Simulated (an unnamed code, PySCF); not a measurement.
# C4H8F3N: results and run times by method

C4H8F3N (SMILES CNC(C)C(F)(F)F) has 16 atoms, and is taken here as neutral and with spin multiplicity 1. An NMR calculation at the PBE0/pcSseg-1 level (176 basis functions) finished in PySCF.

Neighbour distances include: C–F 1.34 to 1.35 Å, C–N 1.44 to 1.45 Å, C–C 1.53 to 1.54 Å, N–H 1.01 Å. Single points, run with the unnamed code. Hardware for each run: 4 threads of an Arm Neoverse V1.
- r²SCAN-D4 (def2-SVP, 152 functions; no search from other starts): 2.3 s; energy −510.89573 hartree
- HF (STO-3G, 48 functions): 0.22 s; energy −502.14944 hartree

No cost ratio is given, since the runs differ in settings.

Another geometry was used too. Neighbour distances include: C–F 1.34 to 1.35 Å, C–N 1.45 Å, C–C 1.53 to 1.54 Å, N–H 1.01 Å. NMR calculation with field gradients, run with PySCF 2.14.0 (with in-house routines). Settings: pcSseg-1 (176 functions); density fitting; PBE0. Result: mean C shielding 123.1 ppm, mean H shielding 29.84 ppm, HOMO–LUMO gap 8.19 eV.

The r²SCAN-D4/def2-SVP run was launched with `dft run input.yaml --threads 4 --pin off --max-ram 7830MiB --events-out events.jsonl --progress --plain --runs-dir runs`.

Times are wall-clock times, each measured once on a shared host, where other jobs can slow it. The times of the unnamed code are those of a development build of December 2026. Unless noted, its times include a search for a lower state from other starts. The results hold for the settings shown, and need not be converged.
